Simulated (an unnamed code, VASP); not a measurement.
BP at 3 levels of theory: results, times and hardware

The system is a crystal of composition BP. A run at the HSE06 level (2 atoms, 3×3×3 k mesh) took 9.6 s in VASP, with 1 MPI rank on an Intel Xeon 6975P-C (Granite Rapids).

Cell: 2 atoms, space group Pm-3m, edges of 2.708 Å, angles of 90°, 9.93 Å³ per atom. Single points, computed with VASP 6.6.1. Settings: plane waves to 520 eV with PAW (B, P); no spin polarisation. Hardware for each run: 1 MPI rank on an Intel Xeon 6975P-C (Granite Rapids).

Method        k mesh  Gap (eV)  Pressure (GPa)  Wall time
PBE           6×6×6   none      3.9             2.9 s
r²SCAN+rVV10  6×6×6   none      3.4             19 s
HSE06         3×3×3   none      18.4            9.6 s

No ratio to PBE is drawn for r²SCAN+rVV10 or HSE06, because of different settings or a very short run. The times of r²SCAN+rVV10 and HSE06 include a first step with PBE, which took 2.9 s and 1.4 s.

Starting cell: 2 atoms, space group Pm-3m, edges of 2.690 Å, angles of 90°, 9.73 Å³ per atom. Relaxation of cell and atoms, computed with the unnamed code. Settings: plane waves to 500 eV with PAW; an 8×8×8 k mesh; no spin polarisation; r²SCAN+rVV10. Result: relaxed volume 9.89 Å³/atom, no gap.

Each step of the HSE06 run was launched with:
    mpirun -np 1 vasp_std > vasp.out

Each time is the wall time of a single run on a host shared with other jobs, which makes it rough. The 3×3×3 mesh is coarse, and a denser one would cost more. The results hold for the settings shown, and need not be converged.
